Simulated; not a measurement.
# The cost of calculations on C5H4FNS

C5H4FNS (SMILES Fc1ccc(S)cn1) has 12 atoms, and is taken here as neutral and with spin multiplicity 1. A run at the CCSD(T)/def2-SVP level (136 basis functions) took 29 s, on 4 threads of an Arm Neoverse V1. Every run below took under a minute.

Neighbour distances include: C–S 1.77 Å, C–F 1.34 Å, C–N 1.32 to 1.34 Å, C–C 1.40 to 1.41 Å. Single points, computed with an electronic-structure code. Each one ran with 4 threads of an Arm Neoverse V1.
- PBE0 (def2-SVPD, 202 functions; also forces): 6.3 s; energy −744.84323 hartree, HOMO–LUMO gap 5.38 eV, dipole 2.40 D
- MP2 (def2-TZVPP, 315 functions; 12 frozen orbitals): 9.9 s; energy −744.61690 hartree, correlation energy −1.39762 hartree
- CCSD(T) (def2-SVP, 136 functions; 12 frozen orbitals): 29 s; energy −743.88571 hartree, correlation energy −1.20308 hartree

No ratio to PBE0/def2-SVPD is drawn for MP2/def2-TZVPP or CCSD(T)/def2-SVP, since the runs differ in settings.

Another geometry was used too. Neighbour distances include: C–S 1.76 Å, C–F 1.34 Å, C–N 1.31 to 1.32 Å, C–C 1.38 to 1.39 Å. Single point, computed with an electronic-structure code. Settings: def2-SVP (136 functions); no search from other starts. r²SCAN-D4 took 3.3 s on 2 threads of an Arm Neoverse V2. Result: energy −745.13020 hartree, HOMO–LUMO gap 3.87 eV.

The CCSD(T)/def2-SVP run was launched with `dft run input.yaml --threads 4 --pin off --max-ram 7830MiB --events-out events.jsonl --progress --plain --runs-dir runs`.

Each time is the wall time of a single run on a shared host, where other jobs can slow it. The times of the program are those of a development build of December 2026. Unless noted, its times include a search for a lower state from other starts. Results belong to these settings; their convergence is not shown here.
